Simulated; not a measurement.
# C3H12InN3: results and run times by method

C3H12InN3 (SMILES C[NH][In]([NH]C)[NH]C) has 19 atoms, and is taken here as neutral and with spin multiplicity 3, which need not be its ground state. A run at the PBE-QIDH/def2-TZVP level (308 basis functions) needed 35 s, on one NVIDIA H100 GPU and 2 threads of an AMD EPYC 7R13 (Zen 3). Every run below took under a minute.

Neighbour distances: In–N 2.02 Å, C–N 1.45 Å, N–H 1.01 Å, C–H 1.09 to 1.10 Å. Single points, computed with an electronic-structure code. Settings: def2-TZVP (308 functions); unrestricted; core potential. Each run used one NVIDIA H100 GPU and 2 threads of an AMD EPYC 7R13 (Zen 3).

| Method | Energy (hartree) | Wall time | Notes |
| --- | --- | --- | --- |
| PBEsol | −474.15582 | 15 s |  |
| ωB97X-V | −475.76413 | 45 s |  |
| PBE-QIDH | −475.27910 | 35 s | 10 frozen orbitals; also forces |

No ratio to PBEsol is drawn for ωB97X-V or PBE-QIDH, since the runs differ in settings.

The PBE-QIDH run was launched with `dft run in.yaml --threads 2 --pin off --events-out ev --progress --plain --max-ram 22528MiB --backend cuda --devices 0, --max-vram 18GiB`.

Each time is the wall time of a single run on a host shared with other jobs, which makes it rough. Other jobs may have used the GPU too. The program was a development build of December 2026, and later builds may differ in speed. Unless noted, its times include a search for a lower state from other starts. Results belong to these settings; their convergence is not shown here.
